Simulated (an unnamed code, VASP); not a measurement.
# The cost of calculations on SnTe

The system is a crystal of composition SnTe. A run at the G₀W₀@PBE level (2 atoms, 4×4×4 k mesh) needed 3.4 min in VASP, with 1 MPI rank on an Intel Xeon 6975P-C (Granite Rapids).

Cell: 2 atoms, space group Fm-3m, edges of 4.456 Å, angles of 60°, 31.28 Å³ per atom. Single points, computed with VASP 6.6.1. Settings: no spin polarisation.

| Method | Basis | k mesh | Gap (eV) | Pressure (GPa) | Wall time | Hardware | Notes |
| --- | --- | --- | --- | --- | --- | --- | --- |
| PBE-D4 | PAW (Sn_d, Te), 520 eV | 7×7×7 | – | 0.0 | 22 s | 1 MPI rank, Intel Xeon Platinum 8488C (Sapphire Rapids) |  |
| PBEsol | PAW (Sn_d, Te), 520 eV | 7×7×7 | – | −0.4 | 24 s | 1 MPI rank, Intel Xeon Platinum 8488C (Sapphire Rapids) |  |
| r²SCAN | PAW (Sn_d, Te), 520 eV | 7×7×7 | – | 1.5 | 75 s | 1 MPI rank, Intel Xeon Platinum 8488C (Sapphire Rapids) |  |
| HF | PAW (Sn_d, Te), 400 eV | 4×4×4 | 3.65 | 5.7 | 34 min | 1 MPI rank, AMD EPYC (Zen 5) | also fields on a grid |
| B3LYP | PAW (Sn_d, Te), 400 eV | 4×4×4 | 0.34 | 3.8 | 6.2 min | 1 MPI rank, AMD EPYC (Zen 5) |  |
| HSE06 | PAW (Sn_d, Te), 520 eV | 4×4×4 | 0.01 | 0.6 | 16 min | 1 MPI rank, Intel Xeon Platinum 8488C (Sapphire Rapids) |  |
| HSE06 | PAW (Sn_d, Te), 400 eV | 8×8×8 | 0.08 | 1.1 | 2.4 h | 1 MPI rank, Intel Xeon |  |
| PBE0 | PAW (Sn_d, Te), 520 eV | 6×6×6 | 0.20 | 0.9 | 51 min | 4 MPI ranks, Intel Xeon Platinum 8488C (Sapphire Rapids) | PRECFOCK = Fast; also bands on a path |
| G₀W₀@HSE06 | PAW (Sn_d_GW, Te_GW), 300 eV | 3×3×3 | 1.90 | – | 4.1 min | 4 MPI ranks, AMD EPYC 7R13 (Zen 3) | 176 bands; screening to 130 eV; PRECFOCK = Fast |
| G₀W₀@PBE | PAW (Sn_d_GW, Te_GW), 420 eV | 4×4×4 | 0.05 | – | 3.4 min | 1 MPI rank, Intel Xeon 6975P-C (Granite Rapids) | 150 bands; screening to 200 eV; PRECFOCK = Fast |
| G₀W₀@PBEsol | PAW (Sn_d_GW, Te_GW), 500 eV | 4×4×4 | 0.12 | – | 4.1 min | 1 MPI rank, Intel Xeon | 70 bands; screening to 120 eV; PRECFOCK = Fast |

No ratio to PBE-D4 is drawn for the higher levels, because of different hardware or settings or possibly different loads on the hosts. The 1.90 eV of G₀W₀@HSE06 is a quasiparticle gap; its starting point has 1.86 eV. The times of r²SCAN, HF, B3LYP, HSE06 (4×4×4 mesh), HSE06 (8×8×8 mesh) and PBE0 include a first step with PBE, which took 16 s, 8.6 s, 5.4 s, 12 s, 14 s and 5.5 s. Of the 4.1 min for G₀W₀@PBEsol, the GW step itself took 2.6 min. A busy host probably lengthened the run of PBEsol.

The starting cell is the same as above. Relaxations of cell and atoms, computed with the unnamed code. Settings: no spin polarisation.

| Method | Basis | k mesh | Relaxed volume (Å³/atom) | Gap (eV) | Notes |
| --- | --- | --- | --- | --- | --- |
| PBE | all-electron LAPW | 7×7×7 | 32.92 | 0.66 |  |
| r²SCAN+rVV10 | PAW, 500 eV | 7×7×7 | 31.69 | 0.66 | also fields on a grid |
| B3LYP | PAW, 420 eV | 4×4×4 | 34.78 | 1.02 |  |

No ratio to PBE is drawn for r²SCAN+rVV10 or B3LYP, since the runs differ in hardware and settings.

Another cell: 2 atoms, space group Fm-3m, edges of 4.510 Å, angles of 60°, 32.44 Å³ per atom. Single points with forces and stress, run with the unnamed code.

| Method | Basis | k mesh | Gap (eV) | Pressure (GPa) | Notes |
| --- | --- | --- | --- | --- | --- |
| PBE | PAW, 420 eV | 6×6×6 | 0.01 | 0.6 | no spin polarisation |
| r²SCAN+SOC | fully relativistic PAW, 500 eV | 8×8×8 | 0.08 | −0.2 | noncollinear spin; also bands on a path |
| HSE06 | PAW, 420 eV | 6×6×6 | 0.25 | −0.3 | no spin polarisation; also bands on a path |

No ratio to PBE is drawn for r²SCAN+SOC or HSE06, since the runs differ in hardware and settings. The gap is 0.24 eV wider with HSE06 than with PBE.

Each step of the G₀W₀@PBE run was launched with `mpirun -np 1 vasp_std > vasp.out`.

Times are wall-clock times, each measured once on a shared host, where other jobs can slow it. The unnamed code was a development build of December 2026. Gaps are read on the k mesh, which can miss the band edges. Results belong to these settings; their convergence is not shown here.
